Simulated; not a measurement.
# C5H11N3Ti at 3 levels of theory: results, times and hardware

C5H11N3Ti has 20 atoms, and is taken here with a charge of −1 and with spin multiplicity 2. A run at the B3LYP-D4/def2-SVP level (198 basis functions) finished in 25 s, on 4 threads of an Arm Neoverse V1, building on an earlier run. Every run below took under a minute.

Neighbour distances include: Ti–N 1.90 Å, Ti–C 2.41 to 2.44 Å, C–C 1.41 to 1.42 Å, N–H 1.02 Å. Single points, run with an electronic-structure code. Settings: def2-SVP (198 functions); unrestricted; no search from other starts. Hardware for each run: 4 threads of an Arm Neoverse V1.
- PBE-D4 (started from an earlier run): 21 s; energy −1209.93055 hartree
- B3LYP-D4 (started from an earlier run): 25 s; energy −1210.61500 hartree
- PBE0-D4: 39 s; energy −1209.96190 hartree

No ratio to PBE-D4 is drawn for B3LYP-D4 or PBE0-D4, because of different settings or a start from an earlier run. The highest filled level lies above zero in at least one run, where the extra charge is then held only by the finite basis.

The B3LYP-D4 run was launched with `dft run in.yaml --threads 4 --pin off --events-out ev --progress --plain --max-ram 4787MiB`.

Each time is the wall time of a single run on a shared host, where other jobs can slow it. The times of the program are those of a development build of December 2026. Results belong to these settings; their convergence is not shown here.
